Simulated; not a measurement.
# C3H7ClSi at 2 levels of theory: results, times and hardware

C3H7ClSi has 12 atoms, and is taken here with a charge of +1 and with spin multiplicity 2. A run at the ωB97X/STO-3G level (40 basis functions) took 15 s, on 4 threads of an Arm Neoverse V2.

Neighbour distances include: Si–Cl 2.07 Å, Si–C 1.85 Å, C–C 1.33 to 1.49 Å, Si–H 1.48 Å. Single point, run with an electronic-structure code. Settings: STO-3G (40 functions); unrestricted; density fitting. ωB97X took 15 s on 4 threads of an Arm Neoverse V2. Result: energy −858.14121 hartree.

Another geometry was used too. Neighbour distances include: Si–Cl 2.08 Å, Si–C 1.78 Å, C–C 1.32 to 1.49 Å, Si–H 1.49 to 1.51 Å. The geometry need not be a minimum. Single point, run with an electronic-structure code. Settings: def2-TZVP (209 functions); unrestricted; no search from other starts. revPBE took 2.6 s on 4 threads of an Arm Neoverse V2. Result: energy −867.76776 hartree.

The ωB97X/STO-3G run was launched with `dft run in.yaml --threads 4 --pin off --events-out ev --progress --plain --max-ram 10444MiB`.

Times are wall-clock times, each measured once on a host shared with other jobs, which makes it rough. The times of the program are those of a development build of December 2026. Unless noted, its times include a search for a lower state from other starts. Results belong to these settings; their convergence is not shown here.
